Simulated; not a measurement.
# How long does CCSD(T) take for CH12NPSi3?

CH12NPSi3 (SMILES C[SiH](N[SiH3])P[SiH3]) has 18 atoms, and is taken here as neutral and with spin multiplicity 1. A run at the CCSD(T)/def2-SVP level (160 basis functions) finished in 31 s, on 4 threads of an Arm Neoverse V1. Every run below took under a minute.

Neighbour distances include: Si–P 2.27 to 2.29 Å, Si–N 1.75 Å, Si–C 1.88 Å, P–H 1.43 Å. Single points, run with an electronic-structure code. Each one ran with 4 threads of an Arm Neoverse V1.

| Method | Basis | Energy (hartree) | Correlation energy (hartree) | Wall time | Notes |
| --- | --- | --- | --- | --- | --- |
| MP2 | def2-TZVPP (398 functions) | −1307.92801 | −0.92694 | 14 s | 22 frozen orbitals |
| CCSD(T) | def2-SVP (160 functions) | −1307.31726 | −0.85887 | 31 s | 22 frozen orbitals |

No ratio is drawn from the two times, since the runs differ in settings.

Another geometry was used too. Neighbour distances include: Si–P 2.22 to 2.24 Å, Si–N 1.73 Å, Si–C 1.90 Å, P–H 1.38 Å. Single point, computed with an electronic-structure code. Settings: def2-SVP (160 functions); no search from other starts. r²SCAN-D4 took 3.0 s on 4 threads of an Arm Neoverse V1. Result: energy −1309.35167 hartree.

The CCSD(T)/def2-SVP run was launched with `dft run input.yaml --threads 4 --pin off --max-ram 7830MiB --events-out events.jsonl --progress --plain --runs-dir runs`.

Times are wall-clock times, each measured once on a host shared with other jobs, which makes it rough. The times of the program are those of a development build of December 2026. Unless noted, its times include a search for a lower state from other starts. The results hold for the settings shown, and need not be converged.
